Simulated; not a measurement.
# Sn5 at 7 levels of theory: results, times and hardware

Sn5 has 5 atoms, and is taken here with a charge of +1 and with spin multiplicity 2. A run at the CCSD(T)/def2-SVP level (130 basis functions) finished in 3.9 min, on 4 threads of an Arm Neoverse V1, building on an earlier run. Every run below took under five minutes.

Neighbour distances: Sn–Sn 2.77 to 2.91 Å. Single points, computed with an electronic-structure code. Settings: unrestricted; no search from other starts. Each run used 4 threads of an Arm Neoverse V1.

| Method | Basis | Energy (hartree) | Correlation energy (hartree) | Wall time | Notes |
| --- | --- | --- | --- | --- | --- |
| BLYP-D4 | def2-TZVP (250 functions) | −1071.22843 | – | 11 s | core potential; started from an earlier run |
| PBE-D4 | def2-TZVP (250 functions) | −1071.46389 | – | 11 s | core potential; started from an earlier run; also forces |
| r²SCAN-D4 | def2-TZVP (250 functions) | −1071.83937 | – | 26 s | core potential; started from an earlier run |
| HF | STO-3G (135 functions) | −29816.45685 | – | 25 s |  |
| PBE0-D4 | def2-TZVP (250 functions) | −1071.47979 | – | 43 s | core potential; started from an earlier run |
| MP2 | def2-TZVP (250 functions) | −1068.20496 | −1.54999 | 37 s | 20 frozen orbitals; core potential; started from an earlier run |
| CCSD(T) | def2-SVP (130 functions) | −1067.16394 | −0.54042 | 3.9 min | 20 frozen orbitals; core potential; started from an earlier run |

No ratio to PBE-D4/def2-TZVP is drawn for the higher levels, since the runs differ in settings. ⟨S²⟩ of the unrestricted determinant reaches 2.44, against 0.75 for a pure spin state.

The CCSD(T)/def2-SVP run was launched with `dft run in.yaml --threads 4 --pin off --events-out ev --progress --plain --max-ram 4787MiB`.

Each time is the wall time of a single run on a host shared with other jobs, which makes it rough. The program was a development build of December 2026, and later builds may differ in speed. The results hold for the settings shown, and need not be converged.
